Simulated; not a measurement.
# How long does HSE06 take for PtGe63?

The system is a supercell of composition PtGe63 with a charge of −1 per cell. A run at the HSE06 level (64 atoms, 1×1×1 shifted k mesh) finished in 5.1 min, on one NVIDIA GB300 GPU and 8 threads of an Arm Neoverse V2. Every run below took under ten minutes.

Cell: 64 atoms, edges of 11.351 Å, angles of 90°, 22.85 Å³ per atom. Single point with forces, populations and analysis of states, run with an electronic-structure code. Settings: plane waves to 420 eV with PAW; a 1×1×1 shifted k mesh; spin-polarised; symmetry off. HSE06 took 5.1 min on one NVIDIA GB300 GPU and 8 threads of an Arm Neoverse V2. Result: largest force 0.562 eV/Å.

At one k point in this cell, the results of HSE06 may be off. The forces show that the atoms are well away from equilibrium.

Starting cell: 64 atoms, edges of 11.351 Å, angles of 90°, 22.85 Å³ per atom. Its atoms' positions may differ from those above. Relaxation of the atoms, computed with an electronic-structure code. Further output: populations. Settings: plane waves to 420 eV with PAW; a 1×1×1 shifted k mesh; spin-polarised; symmetry off. PBEsol took 15 s on one NVIDIA GB300 GPU and 8 threads of an Arm Neoverse V2. Result: gap 0.04 eV, net moment 0.77 μB.

The HSE06 run was launched with `dft run in.yaml --threads 8 --pin off --max-ram 118750MiB --runs-dir r --events-out ev --progress --plain --backend cuda --devices 0,`.

Times are wall-clock times, each measured once on a shared host, where other jobs can slow it. Other jobs may have used the GPU too. The times of the program are those of a development build of December 2026. With spin, its times can include a search for a lower state. Gaps lie between the cell's highest filled and lowest empty level on the k mesh. The results hold for the settings shown, and need not be converged.
